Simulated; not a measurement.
Be12Pd at 2 levels of theory: results, times and hardware

The system is a crystal of composition Be12Pd. A relaxation of cell and atoms at the r²SCAN level (13 atoms, 10×10×10 k mesh) finished in 3.1 min, on 1 thread of an Arm Neoverse V2.

Starting cell: 13 atoms, space group I4/mmm, edges of 5.552 Å, angles of 98.2°, 98.2° and 135.7°, 8.51 Å³ per atom. Relaxations of cell and atoms, run with an electronic-structure code. Settings: a 10×10×10 k mesh; no spin polarisation.

Method  Basis        Relaxed volume (Å³/atom)  Gap (eV)  Wall time  Hardware
PBE     PAW, 420 eV  8.51                      none      1.7 min    1 thread, Arm Neoverse V1
r²SCAN  PAW, 500 eV  8.47                      none      3.1 min    1 thread, Arm Neoverse V2

No cost ratio is given, since the runs differ in hardware and settings.

The r²SCAN run was launched with:
    dft run input.yaml --threads 1 --pin off --max-ram 2560MiB --backend cpu --events-out ev --progress --plain --runs-dir out

Times are wall-clock times, each measured once on a host shared with other jobs, which makes it rough. The program was a development build of December 2026, and later builds may differ in speed. Results belong to these settings; their convergence is not shown here.
